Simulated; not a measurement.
# How long does HSE06 take for Ga16N15Se?

The system is a supercell of composition Ga16N15Se with a charge of +1 per cell. A run at the HSE06 level (32 atoms, 1×1×1 shifted k mesh) took 46 s, on 8 threads of an Arm Neoverse V2, building on an earlier run. Every run below took under a minute.

Cell: 32 atoms, edges of 6.437, 6.437 and 10.487 Å, angles of 90°, 90° and 120°, 11.76 Å³ per atom. Single points with forces, computed with an electronic-structure code. Settings: a 1×1×1 shifted k mesh; no spin polarisation. Each one ran with 8 threads of an Arm Neoverse V2.

| Method | Basis | Gap (eV) | Largest force (eV/Å) | Wall time | Notes |
| --- | --- | --- | --- | --- | --- |
| PBE | PAW (an earlier set), 550 eV | 4.11 | 0.024 | 4.7 s |  |
| r²SCAN | PAW (an earlier set), 500 eV | 4.58 | 0.140 | 5.5 s |  |
| HSE06 | PAW (an earlier set), 420 eV | 5.46 | 0.159 | 46 s | started from an earlier run; also populations and analysis of states |

No ratio to PBE is drawn for r²SCAN or HSE06, since the runs differ in settings. At one k point in this cell, the results of HSE06 may be off.

The HSE06 run was launched with `dft run input.yaml --threads 8 --pin off --max-ram 18841MiB --backend cpu --events-out ev --progress --plain --runs-dir out`.

Times are wall-clock times, each measured once on a shared host, where other jobs can slow it. The times of the program are those of a development build of December 2026. Gaps lie between the cell's highest filled and lowest empty level on the k mesh. The 1×1×1 mesh is coarse, and a denser one would cost more. Results belong to these settings; their convergence is not shown here.
